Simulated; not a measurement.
# What HF and r²SCAN cost for CHB2Se

CHB2Se has 5 atoms, and is taken here with a charge of −1 and with spin multiplicity 1. A run at the r²SCAN-D4/def2-SVPD level (109 basis functions) finished in 1.7 s, on 2 threads of an Intel Xeon Platinum 8488C (Sapphire Rapids).

Neighbour distances: B–Se 1.79 Å, B–C 1.35 to 1.40 Å. No bond of normal length joins CB2Se and H, which come within 2.35 Å. Single points, run with an electronic-structure code. Each one ran with 2 threads of an Intel Xeon Platinum 8488C (Sapphire Rapids).
- r²SCAN-D4 (def2-SVPD, 109 functions; no search from other starts): 1.7 s; energy −2489.39007 hartree
- HF (STO-3G, 34 functions): 0.24 s; energy −2459.77544 hartree

No ratio is drawn from the two times, since the runs differ in settings.

The r²SCAN-D4/def2-SVPD run was launched with `dft run input.yaml --threads 2 --pin off --max-ram 4350MiB --events-out events.jsonl --progress --plain --runs-dir runs`.

Each time is the wall time of a single run on a host shared with other jobs, which makes it rough. The times of the program are those of a development build of December 2026. Unless noted, its times include a search for a lower state from other starts. Results belong to these settings; their convergence is not shown here.
